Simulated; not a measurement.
# Timings for C5H8N: r²SCAN, CCSD(T) and more

C5H8N (SMILES C=CC[N+]#CC) has 14 atoms, and is taken here with a charge of +1 and with spin multiplicity 1. A run at the CCSD(T)/def2-SVP level (124 basis functions) took 20 s, on 2 threads of an Intel Xeon at 2.7 GHz. Every run below took under a minute.

Neighbour distances: C–N 1.15 to 1.45 Å, C–C 1.33 to 1.51 Å, C–H 1.09 to 1.10 Å. Single points, computed with an electronic-structure code. Each run used 2 threads of an Intel Xeon at 2.7 GHz.
- MP2 (def2-TZVPP, 298 functions; 6 frozen orbitals): 11 s; energy −249.25675 hartree, correlation energy −0.98984 hartree
- CCSD(T) (def2-SVP, 124 functions; 6 frozen orbitals): 20 s; energy −248.89638 hartree, correlation energy −0.90641 hartree

No ratio is drawn from the two times, since the runs differ in settings.

Another geometry was used too. Neighbour distances: C–N 1.15 to 1.38 Å, C–C 1.32 to 1.51 Å, C–H 1.08 to 1.10 Å. Single point, run with an electronic-structure code. Settings: def2-SVP (124 functions); no search from other starts. r²SCAN-D4 took 2.3 s on 2 threads of an Intel Xeon at 2.7 GHz. Result: energy −249.44773 hartree.

The CCSD(T)/def2-SVP run was launched with `dft run input.yaml --threads 2 --pin off --max-ram 4350MiB --events-out events.jsonl --progress --plain --runs-dir runs`.

Times are wall-clock times, each measured once on a shared host, where other jobs can slow it. The program was a development build of December 2026, and later builds may differ in speed. Unless noted, its times include a search for a lower state from other starts. The results hold for the settings shown, and need not be converged.
